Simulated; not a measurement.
The cost of calculations on CHLiN

CHLiN (SMILES [Li][N]=[CH]) has 4 atoms, and is taken here as neutral and with spin multiplicity 2. A run at the CCSD(T)/def2-TZVPP level (95 basis functions) needed 6.5 s, on 2 threads of an Intel Xeon Platinum 8175M (Skylake). Every run below took under ten seconds.

Neighbour distances: C–N 1.21 Å, Li–N 1.74 Å, C–H 1.12 Å. Single points, run with an electronic-structure code. Settings: def2-TZVPP (95 functions); unrestricted. Hardware for each run: 2 threads of an Intel Xeon Platinum 8175M (Skylake).

Method     Energy (hartree)  Correlation energy (hartree)  Wall time  Notes
PBE-D4     −100.82649        –                             2.9 s
r²SCAN-D4  −100.90041        –                             4.7 s
B3LYP-D4   −100.97318        –                             3.2 s
PBE0-D4    −100.82509        –                             3.1 s
ωB97M-V    −100.91624        –                             5.0 s
CCSD(T)    −100.74661        −0.41250                      6.5 s      2 frozen orbitals

No ratio to PBE-D4 is drawn for the higher levels, because of different settings or searches for a lower state.

The CCSD(T) run was launched with:
    dft run in.yaml --threads 2 --pin off --events-out ev --progress --plain --max-ram 4352MiB

Times are wall-clock times, each measured once on a shared host, where other jobs can slow it. The program was a development build of December 2026, and later builds may differ in speed. Unless noted, its times include a search for a lower state from other starts. Results belong to these settings; their convergence is not shown here.
